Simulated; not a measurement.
# C3H6N at 6 levels of theory: results, times and hardware

C3H6N has 10 atoms, and is taken here with a charge of +1 and with spin multiplicity 1. A run at the CCSD(T)/def2-TZVPP level (208 basis functions) needed 74 s, on 2 threads of an Arm Neoverse V2.

Neighbour distances: C–N 1.26 to 1.43 Å, C–C 1.50 Å, C–H 1.08 to 1.09 Å. Single points, run with an electronic-structure code. Settings: def2-TZVPP (208 functions). Each one ran with 2 threads of an Arm Neoverse V2.

| Method | Energy (hartree) | Correlation energy (hartree) | HOMO–LUMO gap (eV) | Wall time | Notes |
| --- | --- | --- | --- | --- | --- |
| PBE-D4 | −172.19708 | – | – | 2.0 s |  |
| r²SCAN-D4 | −172.31167 | – | – | 4.2 s |  |
| B3LYP-D4 | −172.42905 | – | – | 2.2 s |  |
| PBE0-D4 | −172.21302 | – | 8.54 | 2.5 s |  |
| ωB97M-V | −172.33377 | – | – | 8.5 s |  |
| CCSD(T) | −172.04689 | −0.73772 | – | 74 s | 4 frozen orbitals |

At the same numerical settings on the same kind of machine, r²SCAN-D4 took about 2.1 times as long as PBE-D4, ωB97M-V about 4.2 times and CCSD(T) about 36 times.

The CCSD(T) run was launched with `dft run in.yaml --threads 2 --pin off --events-out ev --progress --plain --max-ram 4352MiB`.

Each time is the wall time of a single run on a shared host, where other jobs can slow it. The times of the program are those of a development build of December 2026. Unless noted, its times include a search for a lower state from other starts. The results hold for the settings shown, and need not be converged.
